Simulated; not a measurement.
# BSnSiH6Cl: results and run times by method

BSnSiH6Cl has 10 atoms, and is taken here as neutral and with spin multiplicity 1. A run at the r²SCAN-D4/def2-SVP level (106 basis functions) finished in 2.8 s, on 2 threads of an AMD EPYC 7R43 (Zen 3). Every run below took under ten seconds.

Neighbour distances include: Si–Cl 2.00 Å, B–Si 1.96 Å, Sn–H 1.83 to 1.90 Å, Si–H 1.47 Å. No bond of normal length joins BSiH4Cl and SnH2, which come within 2.24 Å. Single points, computed with an electronic-structure code. Hardware for each run: 2 threads of an AMD EPYC 7R43 (Zen 3).

| Method | Basis | Energy (hartree) | HOMO–LUMO gap (eV) | Wall time | Notes |
| --- | --- | --- | --- | --- | --- |
| r²SCAN-D4 | def2-SVP (106 functions) | −992.16235 | 3.20 | 2.8 s | no search from other starts; core potential |
| HF | STO-3G (56 functions) | −6731.25396 | – | 0.75 s |  |

No ratio is drawn from the two times, since the runs differ in settings.

The r²SCAN-D4/def2-SVP run was launched with `dft run input.yaml --threads 2 --pin off --max-ram 4350MiB --events-out events.jsonl --progress --plain --runs-dir runs`.

Each time is the wall time of a single run on a host shared with other jobs, which makes it rough. The program was a development build of December 2026, and later builds may differ in speed. Unless noted, its times include a search for a lower state from other starts. Results belong to these settings; their convergence is not shown here.
